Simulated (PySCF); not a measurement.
# How long does PBE0 take for C6H8F2?

C6H8F2 (SMILES FC12CCCC1(F)C2) has 16 atoms, and is taken here as neutral and with spin multiplicity 1. An NMR calculation at the PBE0/pcSseg-1 level (176 basis functions) needed 18 s in PySCF, on 1 thread of an Arm Neoverse V2. Every run below took under a minute.

Neighbour distances: C–F 1.36 Å, C–C 1.50 to 1.54 Å, C–H 1.08 to 1.09 Å. NMR calculations, run with PySCF 2.14.0 (with in-house routines). Settings: density fitting. Hardware for each run: 1 thread of an Arm Neoverse V2.

| Method | Basis | Mean C shielding (ppm) | Mean H shielding (ppm) | HOMO–LUMO gap (eV) | Wall time | Notes |
| --- | --- | --- | --- | --- | --- | --- |
| OPBE | MINI (48 functions) | 188.2 | 28.76 | 7.51 | 4.3 s | continuum solvent, chloroform |
| PBE0 | pcSseg-1 (176 functions) | 140.2 | 30.00 | 8.89 | 18 s | also field gradients |

No ratio is drawn from the two times, since the runs differ in settings.

Times are wall-clock times, each measured once on a host shared with other jobs, which makes it rough. Results belong to these settings; their convergence is not shown here.
